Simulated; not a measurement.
# The cost of calculations on CH7ClOSi2

CH7ClOSi2 (SMILES [SiH3]OC[SiH2]Cl) has 12 atoms, and is taken here as neutral and with spin multiplicity 1. A run at the CCSD(T)/def2-TZVPP level (286 basis functions) finished in 4.9 min, on 4 threads of an Arm Neoverse V1.

Neighbour distances include: Si–Cl 2.06 Å, Si–O 1.65 Å, Si–C 1.88 Å, C–O 1.42 Å. Single points, computed with an electronic-structure code. Each run used 4 threads of an Arm Neoverse V1.

| Method | Basis | Energy (hartree) | Correlation energy (hartree) | HOMO–LUMO gap (eV) | Dipole (D) | Wall time | Notes |
| --- | --- | --- | --- | --- | --- | --- | --- |
| PBE-D4 | def2-TZVPP (286 functions) | −1156.24837 | – | 5.81 | 1.21 | 3.5 s | also forces |
| r²SCAN-D4 | def2-TZVPP (286 functions) | −1156.73125 | – | 6.54 | 1.23 | 7.0 s | also forces |
| B3LYP-D4 | def2-TZVPP (286 functions) | −1156.95731 | – | 7.70 | 1.24 | 7.5 s | also forces |
| PBE0-D4 | def2-TZVPP (286 functions) | −1156.35424 | – | 8.12 | – | 4.9 s |  |
| ωB97X-V | def2-TZVPP (286 functions) | −1156.68310 | – | 12.57 | – | 12 s |  |
| B2PLYP | def2-TZVPP (286 functions) | −1156.41711 | – | – | – | 7.5 s | 17 frozen orbitals |
| MP2 | def2-QZVPP (534 functions) | −1155.28660 | −0.91317 | – | – | 33 s | 17 frozen orbitals |
| CCSD(T) | def2-TZVPP (286 functions) | −1155.27821 | −0.94176 | – | – | 4.9 min | 17 frozen orbitals |

With matching settings and hardware, r²SCAN-D4/def2-TZVPP took about 2.0 times as long as PBE-D4/def2-TZVPP, and B3LYP-D4/def2-TZVPP about 2.1 times. No ratio to PBE-D4/def2-TZVPP is drawn for the other higher levels, since the runs differ in settings.

The CCSD(T)/def2-TZVPP run was launched with `dft run in.yaml --threads 4 --pin off --events-out ev --progress --plain --max-ram 10444MiB`.

Times are wall-clock times, each measured once on a shared host, where other jobs can slow it. The times of the program are those of a development build of December 2026. Unless noted, its times include a search for a lower state from other starts. The results hold for the settings shown, and need not be converged.
